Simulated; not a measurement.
# What LDA and CCSD(T) cost for CH6AuNS

CH6AuNS (SMILES C[S][Au-][NH3+]) has 10 atoms, and is taken here as neutral and with spin multiplicity 1. A run at the CCSD(T)/def2-TZVPP level (244 basis functions) needed 4.8 min, on 4 threads of an Arm Neoverse V1. Every run below took under five minutes.

Neighbour distances include: Au–S 2.25 Å, Au–N 2.13 Å, C–S 1.82 Å, N–H 1.01 Å. Single points, computed with an electronic-structure code. Settings: core potential. Each run used 4 threads of an Arm Neoverse V1.

| Method | Basis | Energy (hartree) | Correlation energy (hartree) | HOMO–LUMO gap (eV) | Dipole (D) | Wall time | Notes |
| --- | --- | --- | --- | --- | --- | --- | --- |
| LDA | def2-TZVPP (244 functions) | −628.10758 | – | 2.72 | – | 1.4 s |  |
| revPBE-D4 | def2-TZVPP (244 functions) | −630.51956 | – | 2.67 | – | 2.2 s |  |
| B97M-V | def2-TZVPP (244 functions) | −630.38559 | – | 3.05 | – | 9.5 s |  |
| r²SCAN-D4 | def2-TZVPP (244 functions) | −630.49208 | – | 3.37 | 7.32 | 5.5 s | also forces |
| CAM-B3LYP-D4 | def2-TZVPP (244 functions) | −630.43241 | – | 6.57 | – | 3.3 s |  |
| HSE06-D4 | def2-TZVPP (244 functions) | −630.24759 | – | 3.79 | – | 3.2 s |  |
| PBE0-D4 | def2-TZVPP (244 functions) | −630.26138 | – | 4.54 | – | 2.9 s |  |
| PBE-QIDH | def2-TZVPP (244 functions) | −630.03865 | – | – | – | 6.0 s | 7 frozen orbitals |
| MP2 | def2-QZVPP (452 functions) | −629.60542 | −1.35508 | – | – | 19 s | 7 frozen orbitals |
| RPA@PBE | def2-TZVPP (244 functions) | −629.97134 | −1.79500 | – | – | 6.0 s | 7 frozen orbitals |
| CCSD(T) | def2-TZVPP (244 functions) | −629.49820 | −1.26497 | – | – | 4.8 min | 7 frozen orbitals |

With matching settings and hardware, PBE-QIDH/def2-TZVPP took about 4.5 times as long as LDA/def2-TZVPP, RPA@PBE/def2-TZVPP about 4.5 times and CCSD(T)/def2-TZVPP about 210 times. No ratio to LDA/def2-TZVPP is drawn for r²SCAN-D4/def2-TZVPP or MP2/def2-QZVPP, since the runs differ in settings.

The CCSD(T)/def2-TZVPP run was launched with `dft run in.yaml --threads 4 --pin off --events-out ev --progress --plain --max-ram 10444MiB`.

Times are wall-clock times, each measured once on a shared host, where other jobs can slow it. The program was a development build of December 2026, and later builds may differ in speed. Unless noted, its times include a search for a lower state from other starts. Results belong to these settings; their convergence is not shown here.
